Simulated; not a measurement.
# InGa2As3 at 3 levels of theory: results, times and hardware

The system is a crystal of composition InGa2As3. A run at the HSE06 level (6 atoms, 4×4×4 k mesh) needed 2.8 min, on one NVIDIA H100 GPU and 2 threads of an AMD EPYC 7R13 (Zen 3). Every run below took under five minutes.

Cell: 6 atoms, space group Imm2, edges of 7.118 Å, angles of 146.5°, 60.1° and 131.7°, 24.54 Å³ per atom. Single points with forces and stress, run with an electronic-structure code. Settings: no spin polarisation.

| Method | Basis | k mesh | Gap (eV) | Pressure (GPa) | Largest force (eV/Å) | Wall time | Hardware | Notes |
| --- | --- | --- | --- | --- | --- | --- | --- | --- |
| PBE | PAW, 420 eV | 8×8×8 | 0.05 | 2.5 | 0.026 | 45 s | 2 threads, AMD EPYC 7R13 (Zen 3) | also bands on a path and fields on a grid |
| r²SCAN | PAW, 500 eV | 6×6×6 | 0.51 | 0.0 | 0.005 | 56 s | 2 threads, Arm Neoverse N1 |  |
| HSE06 | PAW, 420 eV | 4×4×4 | 0.88 | 0.3 | 0.056 | 2.8 min | 1 × NVIDIA H100 + 2 threads, AMD EPYC 7R13 (Zen 3) | also bands on a path and fields on a grid |

No ratio to PBE is drawn for r²SCAN or HSE06, since the runs differ in hardware and settings.

Starting cell: 6 atoms, space group Imm2, edges of 7.213 Å, angles of 146.5°, 60.1° and 131.7°, 25.55 Å³ per atom. Relaxation of cell and atoms, computed with an electronic-structure code. Settings: plane waves to 500 eV with PAW; an 8×8×8 k mesh; no spin polarisation. r²SCAN took 2.9 min on 2 threads of an AMD EPYC 7R13 (Zen 3). Result: relaxed volume 24.54 Å³/atom, gap 0.51 eV.

The r²SCAN (relaxation) run was launched with `dft run input.yaml --threads 2 --pin off --max-ram 29491MiB --backend cpu --events-out ev --progress --plain --runs-dir out`.

Each time is the wall time of a single run on a shared host, where other jobs can slow it. Other jobs may have used the GPU too. The times of the program are those of a development build of December 2026. Gaps are read on the k mesh, which can miss the band edges. Results belong to these settings; their convergence is not shown here.
